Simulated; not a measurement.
C2H7NOSi: results and run times by method

C2H7NOSi (SMILES CN1C[SiH]1O) has 12 atoms, and is taken here as neutral and with spin multiplicity 1. A run at the CCSD(T)/def2-TZVPP level (264 basis functions) took 42 s, on 4 threads of an Intel Xeon 6985P-C.

Neighbour distances include: Si–O 1.63 Å, Si–N 1.68 Å, Si–C 1.83 Å, C–N 1.43 to 1.49 Å. Single points, run with an electronic-structure code. Each run used 4 threads of an Intel Xeon 6985P-C.

Method     Basis                       Energy (hartree)  Correlation energy (hartree)  HOMO–LUMO gap (eV)  Dipole (D)  Wall time  Notes
LDA        def2-TZVPP (264 functions)  −497.11001        –                             4.94                –           0.70 s
BLYP-D4    def2-TZVPP (264 functions)  −499.94428        –                             4.85                –           1.1 s
B97M-V     def2-TZVPP (264 functions)  −499.89933        –                             5.55                –           3.3 s
r²SCAN-D4  def2-TZVPP (264 functions)  −499.86302        –                             5.77                0.95        2.1 s      also forces
HSE06-D4   def2-TZVPP (264 functions)  −499.62948        –                             6.40                –           1.7 s
PBE0-D4    def2-TZVPP (264 functions)  −499.64756        –                             7.17                –           1.6 s
ωB97X-V    def2-TZVPP (264 functions)  −499.89233        –                             11.51               –           3.5 s
B2PLYP     def2-TZVPP (264 functions)  −499.71705        –                             –                   –           2.9 s      9 frozen orbitals
MP2        def2-QZVPP (508 functions)  −499.15917        −0.97517                      –                   –           13 s       9 frozen orbitals
RPA@PBE    def2-TZVPP (264 functions)  −499.58366        −1.47777                      –                   –           2.9 s      9 frozen orbitals
CCSD(T)    def2-TZVPP (264 functions)  −499.14795        −0.98362                      –                   –           42 s       9 frozen orbitals

With matching settings and hardware, B2PLYP/def2-TZVPP took about 2.6 times as long as BLYP-D4/def2-TZVPP, RPA@PBE/def2-TZVPP about 2.6 times and CCSD(T)/def2-TZVPP about 38 times. No ratio to BLYP-D4/def2-TZVPP is drawn for r²SCAN-D4/def2-TZVPP or MP2/def2-QZVPP, since the runs differ in settings.

The CCSD(T)/def2-TZVPP run was launched with:
    dft run in.yaml --threads 4 --pin off --events-out ev --progress --plain --max-ram 10444MiB

Times are wall-clock times, each measured once on a shared host, where other jobs can slow it. The times of the program are those of a development build of December 2026. Unless noted, its times include a search for a lower state from other starts. The results hold for the settings shown, and need not be converged.
